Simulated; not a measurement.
# What BLYP and r²SCANh cost for C7H18AgPS

C7H18AgPS (SMILES CC[P+](CC)(CC)[Ag-][S]C) has 28 atoms, and is taken here as neutral and with spin multiplicity 3, which need not be its ground state. A run at the r²SCANh-D4/ANO-RCC-VTZP level (598 basis functions) needed 28 s, on one NVIDIA H100 GPU and 11 threads of an AMD EPYC 7R13 (Zen 3). Every run below took under a minute.

Neighbour distances include: Ag–S 2.14 Å, Ag–P 2.16 Å, C–S 1.67 Å, C–P 1.68 to 1.69 Å. The geometry need not be a minimum. Single point with forces, computed with an electronic-structure code. Settings: ANO-RCC-VTZP (598 functions); unrestricted. r²SCANh-D4 took 28 s on one NVIDIA H100 GPU and 11 threads of an AMD EPYC 7R13 (Zen 3). Result: energy −6334.17631 hartree, dipole 3.07 D.

Another geometry was used too. Neighbour distances include: Ag–S 2.32 Å, Ag–P 2.35 Å, C–S 1.82 Å, C–P 1.83 Å. Single point, run with an electronic-structure code. Settings: STO-3G (98 functions); unrestricted. BLYP-D3(BJ) took 12 s on 11 threads of an AMD EPYC 7R13 (Zen 3). Result: energy −6153.73498 hartree.

The r²SCANh-D4/ANO-RCC-VTZP run was launched with `dft run in.yaml --threads 11 --pin off --events-out ev --progress --plain --max-ram 166912MiB --backend cuda --devices 0, --max-vram 75GiB`.

Times are wall-clock times, each measured once on a shared host, where other jobs can slow it. The times of the program are those of a development build of December 2026. Unless noted, its times include a search for a lower state from other starts. Results belong to these settings; their convergence is not shown here.
